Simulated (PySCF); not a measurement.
# The cost of calculations on C2H8F2O3Si4

C2H8F2O3Si4 (SMILES C=C[SiH]1O[SiH]([SiH3])O[Si](F)(F)O1) has 19 atoms, and is taken here as neutral and with spin multiplicity 1. A run at the B3LYP/6-31G* level (186 basis functions) finished in 20 s in PySCF, on 1 thread of an Arm Neoverse V2.

Neighbour distances include: Si–Si 2.33 Å, Si–F 1.57 to 1.58 Å, Si–O 1.65 to 1.68 Å, Si–C 1.89 Å. NMR calculation, run with PySCF 2.14.0 (with in-house routines). Settings: 6-31G* (186 functions); density fitting. ωB97X took 60 s on 1 thread of an Arm Neoverse V2. Result: mean C shielding 67.3 ppm, mean H shielding 27.32 ppm, HOMO–LUMO gap 12.16 eV.

The geometry is the same as above. Single point, run with PySCF 2.14.0 (with in-house routines). Settings: 6-31G* (186 functions); density fitting. B3LYP took 20 s on 1 thread of an Arm Neoverse V2. Result: energy −1664.72289 hartree, HOMO–LUMO gap 7.11 eV, dipole 2.39 D.

Each time is the wall time of a single run on a shared host, where other jobs can slow it. Results belong to these settings; their convergence is not shown here.
